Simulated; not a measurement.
# How long does r²SCAN take for Eu2ZnIn?

The system is a crystal of composition Eu2ZnIn. A relaxation of cell and atoms at the r²SCAN level (4 atoms, 10×10×10 k mesh) finished in 5.5 min, on 1 thread of an Intel Xeon Platinum 8488C (Sapphire Rapids). Every run below took under ten minutes.

Starting cell: 4 atoms, space group Fm-3m, edges of 5.475 Å, angles of 60°, 29.02 Å³ per atom. Relaxations of cell and atoms, computed with an electronic-structure code. Further output: populations. Settings: a 10×10×10 k mesh; spin-polarised.
- PBE (plane waves to 420 eV with PAW): 68 s on 1 thread of an AMD EPYC 9R45 (Zen 5); relaxed volume 28.87 Å³/atom, no gap
- r²SCAN (plane waves to 500 eV with PAW): 5.5 min on 1 thread of an Intel Xeon Platinum 8488C (Sapphire Rapids); relaxed volume 28.64 Å³/atom, no gap

No cost ratio is given, since the runs differ in hardware and settings.

The r²SCAN run was launched with `dft run input.yaml --threads 1 --pin off --max-ram 2560MiB --backend cpu --events-out ev --progress --plain --runs-dir out`.

Times are wall-clock times, each measured once on a shared host, where other jobs can slow it. The times of the program are those of a development build of December 2026. With spin, its times can include a search for a lower state. Some runs may not have reached the lowest state. Results belong to these settings; their convergence is not shown here.
